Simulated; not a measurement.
# NO2Cl: results and run times by method

NO2Cl (SMILES O=[N+]([O-])Cl) has 4 atoms, and is taken here as neutral and with spin multiplicity 1. A run at the CCSD(T)/cc-pV(Q+d)Z level (229 basis functions) took 17 s, on one NVIDIA H100 GPU and 2 threads of an AMD EPYC 7R13 (Zen 3).

Neighbour distances: N–Cl 1.85 Å, N–O 1.18 Å. Single points, run with an electronic-structure code.

| Method | Basis | Energy (hartree) | Correlation energy (hartree) | HOMO–LUMO gap (eV) | Dipole (D) | Wall time | Hardware | Notes |
| --- | --- | --- | --- | --- | --- | --- | --- | --- |
| BLYP-D4 | def2-TZVPP (135 functions) | −665.37885 | – | 3.98 | – | 1.1 s | 2 threads, AMD EPYC 7R13 (Zen 3) |  |
| revPBE-D4 | def2-TZVPP (135 functions) | −665.26785 | – | 4.07 | – | 1.1 s | 2 threads, AMD EPYC 7R13 (Zen 3) |  |
| B97M-V | def2-TZVPP (135 functions) | −665.20275 | – | 4.69 | – | 2.7 s | 2 threads, AMD EPYC 7R13 (Zen 3) |  |
| r²SCAN-D4 | def2-TZVPP (135 functions) | −665.25911 | – | 4.48 | 0.20 | 2.2 s | 2 threads, AMD EPYC 7R13 (Zen 3) | also forces |
| CAM-B3LYP-D4 | def2-TZVPP (135 functions) | −665.31778 | – | 9.20 | – | 2.1 s | 2 threads, AMD EPYC 7R13 (Zen 3) |  |
| HSE06-D4 | def2-TZVPP (135 functions) | −664.99657 | – | 5.83 | – | 1.6 s | 2 threads, AMD EPYC 7R13 (Zen 3) |  |
| PBE0-D4 | def2-TZVPP (135 functions) | −665.01252 | – | 6.63 | – | 1.3 s | 2 threads, AMD EPYC 7R13 (Zen 3) |  |
| PBE-QIDH | def2-TZVPP (135 functions) | −664.88155 | – | – | – | 2.8 s | 2 threads, AMD EPYC 7R13 (Zen 3) | 8 frozen orbitals |
| RPA@PBE | def2-TZVPP (135 functions) | −664.86438 | −1.32674 | – | – | 2.1 s | 2 threads, AMD EPYC 7R13 (Zen 3) | 8 frozen orbitals |
| CCSD(T) | def2-TZVPP (135 functions) | −664.52448 | −0.92638 | – | – | 8.0 s | 2 threads, AMD EPYC 7R13 (Zen 3) | 8 frozen orbitals |
| CCSD(T) | cc-pV(Q+d)Z (229 functions) | −664.61240 | −0.99578 | – | – | 17 s | 1 × NVIDIA H100 + 2 threads, AMD EPYC 7R13 (Zen 3) | 8 frozen orbitals |

No ratio to BLYP-D4/def2-TZVPP is drawn for the higher levels, because of different hardware or settings or possibly different loads on the hosts. A busy host probably lengthened the run of CCSD(T)/cc-pV(Q+d)Z.

The CCSD(T)/cc-pV(Q+d)Z run was launched with `dft run in.yaml --threads 2 --pin off --events-out ev --progress --plain --max-ram 32768MiB --backend cuda --devices 0, --max-vram 18GiB`.

Each time is the wall time of a single run on a host shared with other jobs, which makes it rough. Other jobs may have used the GPU too. The times of the program are those of a development build of December 2026. Unless noted, its times include a search for a lower state from other starts. The results hold for the settings shown, and need not be converged.
